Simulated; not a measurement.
# C5H5F3 at 3 levels of theory: results, times and hardware

C5H5F3 has 13 atoms, and is taken here with a charge of −1 and with spin multiplicity 2. A run at the PBE0-D3(BJ)-ATM/cc-pVTZ-DK level (310 basis functions) needed 24 s, on 4 threads of an Arm Neoverse V1. Every run below took under a minute.

Neighbour distances: C–F 1.32 to 1.37 Å, C–C 1.32 to 1.53 Å, C–H 1.08 to 1.09 Å. Single points, run with an electronic-structure code. Each one ran with 4 threads of an Arm Neoverse V1.

| Method | Basis | Energy (hartree) | Wall time | Notes |
| --- | --- | --- | --- | --- |
| B3LYP5 | def2-TZVPP (318 functions) | −492.96086 | 29 s | restricted open-shell; density fitting |
| HSE06-D3(BJ)-ATM | def2-mTZVPP (192 functions) | −492.64173 | 7.5 s | unrestricted; also forces |
| PBE0-D3(BJ)-ATM | cc-pVTZ-DK (310 functions) | −493.00035 | 24 s | unrestricted |

No ratio to B3LYP5/def2-TZVPP is drawn for HSE06-D3(BJ)-ATM/def2-mTZVPP or PBE0-D3(BJ)-ATM/cc-pVTZ-DK, since the runs differ in settings.

The PBE0-D3(BJ)-ATM/cc-pVTZ-DK run was launched with `dft run in.yaml --threads 4 --pin off --events-out ev --progress --plain --max-ram 11315MiB`.

Times are wall-clock times, each measured once on a shared host, where other jobs can slow it. The program was a development build of December 2026, and later builds may differ in speed. Unless noted, its times include a search for a lower state from other starts. Results belong to these settings; their convergence is not shown here.
